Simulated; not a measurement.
# Timings for C4H7F3OSi: r²SCAN, CCSD(T) and more

C4H7F3OSi (SMILES O=CC[SiH2]CC(F)(F)F) has 16 atoms, and is taken here as neutral and with spin multiplicity 1. A run at the CCSD(T)/def2-SVP level (165 basis functions) finished in 4.3 min, on 2 threads of an Intel Xeon at 2.5 GHz (Skylake/Cascade Lake). Every run below took under five minutes.

Neighbour distances include: Si–C 1.90 to 1.91 Å, C–F 1.34 to 1.36 Å, C–O 1.21 Å, C–C 1.50 to 1.51 Å. Single points, computed with an electronic-structure code. Each run used 2 threads of an Intel Xeon at 2.5 GHz (Skylake/Cascade Lake).
- MP2 (def2-TZVPP, 388 functions; 13 frozen orbitals): 58 s; energy −819.66864 hartree, correlation energy −1.75171 hartree
- CCSD(T) (def2-SVP, 165 functions; 13 frozen orbitals): 4.3 min; energy −818.64114 hartree, correlation energy −1.46615 hartree

No cost ratio is given, since the runs differ in settings.

Another geometry was used too. Neighbour distances include: Si–C 1.91 to 1.92 Å, C–F 1.34 to 1.35 Å, C–O 1.20 Å, C–C 1.48 to 1.50 Å. Single point, run with an electronic-structure code. Settings: def2-SVP (165 functions); no search from other starts. r²SCAN-D4 took 7.5 s on 2 threads of an Intel Xeon at 2.5 GHz (Skylake/Cascade Lake). Result: energy −820.12853 hartree, HOMO–LUMO gap 4.47 eV.

The CCSD(T)/def2-SVP run was launched with `dft run input.yaml --threads 2 --pin off --max-ram 5220MiB --events-out events.jsonl --progress --plain --runs-dir runs`.

Times are wall-clock times, each measured once on a host shared with other jobs, which makes it rough. The program was a development build of December 2026, and later builds may differ in speed. Unless noted, its times include a search for a lower state from other starts. Results belong to these settings; their convergence is not shown here.
